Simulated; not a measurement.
# Si2NH7O at 2 levels of theory: results, times and hardware

Si2NH7O (SMILES N[SiH](O)[SiH3]) has 11 atoms, and is taken here as neutral and with spin multiplicity 3, which need not be its ground state. A run at the PBE0-D4/cc-pVTZ level (226 basis functions) took 7.0 s, on 4 threads of an Intel Xeon 6975P-C (Granite Rapids).

Neighbour distances include: Si–Si 2.34 Å, Si–O 1.65 Å, Si–N 1.71 Å, Si–H 1.49 Å. Single points with forces, computed with an electronic-structure code. Settings: unrestricted. Hardware for each run: 4 threads of an Intel Xeon 6975P-C (Granite Rapids).
- PBE0-D4 (cc-pVTZ, 226 functions; scalar-relativistic): 7.0 s; energy −713.88093 hartree, dipole 2.74 D
- revPBE0 (6-31++G**, 122 functions): 4.5 s; energy −712.83769 hartree, dipole 1.41 D

No cost ratio is given, since the runs differ in settings.

The PBE0-D4/cc-pVTZ run was launched with `dft run in.yaml --threads 4 --pin off --events-out ev --progress --plain --max-ram 10444MiB`.

Each time is the wall time of a single run on a shared host, where other jobs can slow it. The program was a development build of December 2026, and later builds may differ in speed. Unless noted, its times include a search for a lower state from other starts. Results belong to these settings; their convergence is not shown here.
